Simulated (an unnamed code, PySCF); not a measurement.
C2H4BFO2: results and run times by method

C2H4BFO2 (SMILES C=COB(O)F) has 10 atoms, and is taken here as neutral and with spin multiplicity 1. A run at the CCSD(T)/def2-SVP level (104 basis functions) finished in 11 s in the unnamed code, on 2 threads of an Intel Xeon at 2.7 GHz.

Neighbour distances include: C–O 1.36 Å, B–F 1.35 Å, B–O 1.34 Å, C–C 1.32 Å. TDDFT calculations with polarisability, run with PySCF 2.14.0 (with in-house routines). Settings: density fitting. Each one ran with 1 thread of an Arm Neoverse V1.

Method  Basis                      Lowest singlet excitation (eV)  HOMO–LUMO gap (eV)  Notes
BP86    3-21G (62 functions)       7.10                            5.55                3 singlets; Tamm–Dancoff; continuum solvent, acetone
PBE0    def2-SVPD (161 functions)  6.48                            7.46                6 singlets and 2 triplets

Another geometry was used too. Neighbour distances include: C–O 1.37 Å, B–F 1.34 Å, B–O 1.36 to 1.37 Å, C–C 1.34 Å. Single points, run with the unnamed code. Hardware for each run: 2 threads of an Intel Xeon at 2.7 GHz.

Method   Basis                       Energy (hartree)  Correlation energy (hartree)  Wall time  Notes
MP2      def2-TZVPP (242 functions)  −353.34634        −1.13080                      6.0 s      6 frozen orbitals
CCSD(T)  def2-SVP (104 functions)    −352.74218        −0.95107                      11 s       6 frozen orbitals

No cost ratio is given, since the runs differ in settings.

Neighbour distances include: C–O 1.36 Å, B–F 1.35 Å, B–O 1.34 Å, C–C 1.32 Å. Single point, run with the unnamed code. Settings: def2-SVP (104 functions); no search from other starts. r²SCAN-D4 took 1.4 s on 2 threads of an Intel Xeon at 2.7 GHz. Result: energy −353.44875 hartree.

The CCSD(T)/def2-SVP run was launched with:
    dft run input.yaml --threads 2 --pin off --max-ram 4350MiB --events-out events.jsonl --progress --plain --runs-dir runs

Times are wall-clock times, each measured once on a shared host, where other jobs can slow it. The times of the unnamed code are those of a development build of December 2026. Unless noted, its times include a search for a lower state from other starts. The results hold for the settings shown, and need not be converged.
